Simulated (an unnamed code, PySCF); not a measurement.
# Timings for C2H8F3PSi2: r²SCAN, CCSD(T) and more

C2H8F3PSi2 (SMILES FC(F)(F)C[SiH2]P[SiH3]) has 16 atoms, and is taken here as neutral and with spin multiplicity 1. A run at the CCSD(T)/def2-SVP level (164 basis functions) finished in 85 s in the unnamed code, on 2 threads of an Intel Xeon at 2.7 GHz.

Neighbour distances include: Si–P 2.26 to 2.27 Å, Si–C 1.90 Å, C–F 1.35 Å, C–C 1.50 Å. Single points, run with the unnamed code. Each one ran with 2 threads of an Intel Xeon at 2.7 GHz.
- MP2 (def2-TZVPP, 393 functions; 20 frozen orbitals): 24 s; energy −1299.02382 hartree, correlation energy −1.47963 hartree
- CCSD(T) (def2-SVP, 164 functions; 20 frozen orbitals): 85 s; energy −1298.00825 hartree, correlation energy −1.25024 hartree

No ratio is drawn from the two times, since the runs differ in settings.

Another geometry was used too. Neighbour distances include: Si–P 2.23 to 2.24 Å, Si–C 1.91 Å, C–F 1.34 to 1.35 Å, C–C 1.49 Å. NMR calculation with field gradients and fields on a grid, run with PySCF 2.14.0 (with in-house routines). Settings: pcSseg-1 (197 functions); density fitting; PBE0. Result: mean C shielding 107.3 ppm, mean H shielding 28.49 ppm, HOMO–LUMO gap 7.38 eV.

Neighbour distances include: Si–P 2.23 to 2.24 Å, Si–C 1.91 Å, C–F 1.34 to 1.35 Å, C–C 1.49 Å. Single point, run with the unnamed code. Settings: def2-SVP (164 functions); no search from other starts. r²SCAN-D4 took 3.6 s on 2 threads of an Intel Xeon at 2.7 GHz. Result: energy −1300.09488 hartree.

The CCSD(T)/def2-SVP run was launched with `dft run input.yaml --threads 2 --pin off --max-ram 5220MiB --events-out events.jsonl --progress --plain --runs-dir runs`.

Times are wall-clock times, each measured once on a host shared with other jobs, which makes it rough. The unnamed code was a development build of December 2026, and later builds may differ in speed. Unless noted, its times include a search for a lower state from other starts. The results hold for the settings shown, and need not be converged.
